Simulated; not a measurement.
# How long does CCSD(T) take for C5H9NSSi?

C5H9NSSi (SMILES N[SiH2]Cc1cccs1) has 17 atoms, and is taken here as neutral and with spin multiplicity 1. A run at the CCSD(T)/def2-SVP level (165 basis functions) took 62 s, on 4 threads of an Arm Neoverse V1. Every run below took under five minutes.

Neighbour distances include: C–S 1.73 to 1.75 Å, Si–N 1.74 Å, Si–C 1.90 Å, C–C 1.37 to 1.50 Å. Single points, run with an electronic-structure code. Each run used 4 threads of an Arm Neoverse V1.
- MP2 (def2-TZVPP, 396 functions; 16 frozen orbitals): 17 s; energy −936.95300 hartree, correlation energy −1.32537 hartree
- CCSD(T) (def2-SVP, 165 functions; 16 frozen orbitals): 62 s; energy −936.28480 hartree, correlation energy −1.18220 hartree

No cost ratio is given, since the runs differ in settings.

Another geometry was used too. Neighbour distances include: C–S 1.72 to 1.74 Å, Si–N 1.72 Å, Si–C 1.91 Å, C–C 1.35 to 1.48 Å. Single point, run with an electronic-structure code. Settings: def2-SVP (165 functions); no search from other starts. r²SCAN-D4 took 2.7 s on 4 threads of an Arm Neoverse V1. Result: energy −937.80694 hartree.

The CCSD(T)/def2-SVP run was launched with `dft run input.yaml --threads 4 --pin off --max-ram 7830MiB --events-out events.jsonl --progress --plain --runs-dir runs`.

Each time is the wall time of a single run on a shared host, where other jobs can slow it. The program was a development build of December 2026, and later builds may differ in speed. Unless noted, its times include a search for a lower state from other starts. Results belong to these settings; their convergence is not shown here.
